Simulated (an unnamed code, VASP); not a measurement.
# How long does HSE06 take for Cd6Si6P11H?

The system is a supercell of composition Cd6Si6P11H with a charge of +2 per cell. A run at the HSE06 level (24 atoms, 1×1×1 shifted k mesh) took 15 s in the unnamed code, on one NVIDIA H100 GPU and 4 threads of an AMD EPYC 7R13 (Zen 3).

Cell: 24 atoms, edges of 6.595, 6.595 and 19.786 Å, angles of 129.3°, 129.3° and 74.5°, 20.91 Å³ per atom. Single point with forces, populations and analysis of states, run with the unnamed code. Settings: plane waves to 420 eV with PAW; a 1×1×1 shifted k mesh; no spin polarisation; symmetry off. HSE06 took 15 s on one NVIDIA H100 GPU and 4 threads of an AMD EPYC 7R13 (Zen 3). Result: largest force 0.336 eV/Å.

At one k point in this cell, the results of HSE06 may be off.

The cell is the same as above. Single point with forces and stress, run with VASP 6.6.1. Settings: plane waves to 400 eV with PAW (Cd, H, P, Si); a 1×1×1 shifted k mesh; no spin polarisation; symmetry off; PBEsol. Result: largest force 0.052 eV/Å.

The HSE06 run was launched with `dft run in.yaml --threads 4 --pin off --max-ram 42750MiB --runs-dir r --events-out ev --progress --plain --backend cuda --devices 0, --max-vram 37GiB`.

Each time is the wall time of a single run on a shared host, where other jobs can slow it. Other jobs may have used the GPU too. The unnamed code was a development build of December 2026, and later builds may differ in speed. The 1×1×1 mesh is coarse, and a denser one would cost more. The results hold for the settings shown, and need not be converged.
